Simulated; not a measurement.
# The cost of calculations on Al2H2F

Al2H2F has 5 atoms, and is taken here as neutral and with spin multiplicity 2. A run at the CCSD(T)/def2-TZVPP level (143 basis functions) finished in 27 s, on 2 threads of an Arm Neoverse V2.

Neighbour distances: Al–Al 2.57 Å, Al–F 1.66 Å, Al–H 1.59 to 1.60 Å. Single points, computed with an electronic-structure code. Settings: def2-TZVPP (143 functions); unrestricted. Hardware for each run: 2 threads of an Arm Neoverse V2.

| Method | Energy (hartree) | Correlation energy (hartree) | Wall time | Notes |
| --- | --- | --- | --- | --- |
| PBE-D4 | −585.60874 | – | 1.9 s |  |
| r²SCAN-D4 | −585.88111 | – | 4.9 s |  |
| B3LYP-D4 | −586.03133 | – | 2.9 s |  |
| PBE0-D4 | −585.65348 | – | 3.0 s |  |
| ωB97M-V | −585.90828 | – | 11 s |  |
| CCSD(T) | −584.95061 | −0.42007 | 27 s | 11 frozen orbitals |

No ratio to PBE-D4 is drawn for the higher levels, because of different settings or searches for a lower state.

The CCSD(T) run was launched with `dft run in.yaml --threads 2 --pin off --events-out ev --progress --plain --max-ram 4352MiB`.

Times are wall-clock times, each measured once on a shared host, where other jobs can slow it. The times of the program are those of a development build of December 2026. Unless noted, its times include a search for a lower state from other starts. The results hold for the settings shown, and need not be converged.
